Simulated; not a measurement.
# C4H10S2Si: results and run times by method

C4H10S2Si (SMILES C[Si]1(C)SCCS1) has 17 atoms, and is taken here as neutral and with spin multiplicity 1. A run at the CCSD(T)/def2-SVP level (160 basis functions) needed 38 s, on 4 threads of an Arm Neoverse V1. Every run below took under a minute.

Neighbour distances include: Si–S 2.16 Å, C–S 1.83 Å, Si–C 1.87 Å, C–C 1.51 Å. Single points, run with an electronic-structure code. Each one ran with 4 threads of an Arm Neoverse V1.

| Method | Basis | Energy (hartree) | Correlation energy (hartree) | Wall time | Notes |
| --- | --- | --- | --- | --- | --- |
| MP2 | def2-TZVPP (390 functions) | −1242.63575 | −1.16627 | 13 s | 19 frozen orbitals |
| CCSD(T) | def2-SVP (160 functions) | −1241.95483 | −1.04102 | 38 s | 19 frozen orbitals |

No ratio is drawn from the two times, since the runs differ in settings.

Another geometry was used too. Neighbour distances include: Si–S 2.17 Å, C–S 1.82 Å, Si–C 1.90 Å, C–C 1.51 Å. Single point, run with an electronic-structure code. Settings: def2-SVP (160 functions); no search from other starts. r²SCAN-D4 took 2.5 s on 4 threads of an Arm Neoverse V1. Result: energy −1243.78079 hartree.

The CCSD(T)/def2-SVP run was launched with `dft run input.yaml --threads 4 --pin off --max-ram 7830MiB --events-out events.jsonl --progress --plain --runs-dir runs`.

Each time is the wall time of a single run on a host shared with other jobs, which makes it rough. The program was a development build of December 2026, and later builds may differ in speed. Unless noted, its times include a search for a lower state from other starts. Results belong to these settings; their convergence is not shown here.
